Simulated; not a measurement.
# How long does r²SCAN take for CH2F2GeSi?

CH2F2GeSi (SMILES C=[Si](F)[Ge][F]) has 7 atoms, and is taken here as neutral and with spin multiplicity 3, which need not be its ground state. A run at the r²SCAN-D4/def2-SVP level (102 basis functions) needed 13 s, on 2 threads of an AMD EPYC (Zen 3). Every run below took under a minute.

Neighbour distances include: Ge–Si 2.36 Å, Ge–F 1.84 Å, Si–F 1.64 Å, Si–C 1.83 Å. Single points, computed with an electronic-structure code. Settings: unrestricted. Each run used 2 threads of an AMD EPYC (Zen 3).
- r²SCAN-D4 (def2-SVP, 102 functions; no search from other starts): 13 s; energy −2604.79285 hartree
- HF (STO-3G, 44 functions): 9.3 s; energy −2571.87412 hartree

No cost ratio is given, since the runs differ in settings.

The r²SCAN-D4/def2-SVP run was launched with `dft run input.yaml --threads 2 --pin off --max-ram 4350MiB --events-out events.jsonl --progress --plain --runs-dir runs`.

Times are wall-clock times, each measured once on a shared host, where other jobs can slow it. The program was a development build of December 2026, and later builds may differ in speed. Unless noted, its times include a search for a lower state from other starts. The results hold for the settings shown, and need not be converged.
